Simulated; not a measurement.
# Timings for B2H4O2F2: r²SCAN and PBE0

B2H4O2F2 (SMILES F[B-]1(F)[OH+][BH2-][OH+]1) has 10 atoms, and is taken here as neutral and with spin multiplicity 3, which need not be its ground state. A run at the PBE0/def2-SVPD level (164 basis functions) needed 39 s, on 2 threads of an Arm Neoverse V2.

Neighbour distances: B–F 1.35 Å, B–O 1.54 to 1.56 Å, O–H 0.97 Å, B–H 1.21 Å. Single point, computed with an electronic-structure code. Settings: def2-SVPD (164 functions); unrestricted. PBE0 took 39 s on 2 threads of an Arm Neoverse V2. Result: energy −401.48465 hartree.

Another geometry was used too. Neighbour distances: B–F 1.35 Å, B–O 1.53 to 1.57 Å, O–H 0.96 Å, B–H 1.18 Å. Single point, computed with an electronic-structure code. Settings: def2-SVP (104 functions); unrestricted; no search from other starts. r²SCAN-D4 took 5.4 s on 2 threads of an Arm Neoverse V2. Result: energy −401.67392 hartree.

The PBE0/def2-SVPD run was launched with `dft run input.yaml --threads 2 --pin off --max-ram 5220MiB --events-out events.jsonl --progress --plain --runs-dir runs`.

Times are wall-clock times, each measured once on a shared host, where other jobs can slow it. The program was a development build of December 2026, and later builds may differ in speed. Unless noted, its times include a search for a lower state from other starts. Results belong to these settings; their convergence is not shown here.
